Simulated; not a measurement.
What PBE and PBE0 cost for Ga2H4F2

Ga2H4F2 has 8 atoms, and is taken here as neutral and with spin multiplicity 3, which need not be its ground state. A run at the PBE0-D4/def2-TZVP level (182 basis functions) needed 8.5 s, on 4 threads of an Arm Neoverse V2. Every run below took under a minute.

Neighbour distances: Ga–Ga 3.00 Å, Ga–F 1.94 Å, Ga–H 1.55 Å. Single points, run with an electronic-structure code. Settings: def2-TZVP (182 functions); unrestricted; no search from other starts. Hardware for each run: 4 threads of an Arm Neoverse V2.

Method     Energy (hartree)  Wall time  Notes
PBE-D4     −4051.00678       3.9 s      started from an earlier run
r²SCAN-D4  −4051.67703       22 s       started from an earlier run
PBE0-D4    −4051.06210       8.5 s

No ratio to PBE-D4 is drawn for r²SCAN-D4 or PBE0-D4, because of different settings or a start from an earlier run.

The PBE0-D4 run was launched with:
    dft run in.yaml --threads 4 --pin off --events-out ev --progress --plain --max-ram 3916MiB

Each time is the wall time of a single run on a host shared with other jobs, which makes it rough. The times of the program are those of a development build of December 2026. The results hold for the settings shown, and need not be converged.
